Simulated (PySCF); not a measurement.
# C3H6F2Si: results and run times by method

C3H6F2Si (SMILES FC1CC(F)[SiH2]1) has 12 atoms, and is taken here as neutral and with spin multiplicity 1. An NMR calculation at the B3LYP/pcSseg-1 level (139 basis functions) needed 11 s in PySCF, on 1 thread of an Arm Neoverse V1. Every run below took under a minute.

Neighbour distances include: Si–C 1.92 Å, C–F 1.37 to 1.39 Å, C–C 1.53 to 1.54 Å, Si–H 1.49 Å. NMR calculations, run with PySCF 2.14.0 (with in-house routines). Settings: pcSseg-1 (139 functions); density fitting.
- BLYP: 16 s on 1 thread of an Arm Neoverse V1; mean C shielding 99.4 ppm, mean H shielding 27.05 ppm, HOMO–LUMO gap 5.72 eV
- PBE: 17 s on 1 thread of an Arm Neoverse V1; mean C shielding 105.7 ppm, mean H shielding 26.81 ppm, HOMO–LUMO gap 5.71 eV
- B3LYP: 11 s on 1 thread of an Arm Neoverse V1; mean C shielding 106.2 ppm, mean H shielding 27.16 ppm, HOMO–LUMO gap 7.56 eV
- PBE0: 11 s on 1 thread of an Arm Neoverse V2; mean C shielding 113.6 ppm, mean H shielding 27.00 ppm, HOMO–LUMO gap 8.01 eV

On like hardware and at like settings, B3LYP took about 0.66 times as long as PBE. A ratio under one can come from fewer iterations or a quieter host. No ratio to PBE is drawn for PBE0, since the runs differ in hardware.

Times are wall-clock times, each measured once on a shared host, where other jobs can slow it. The results hold for the settings shown, and need not be converged.
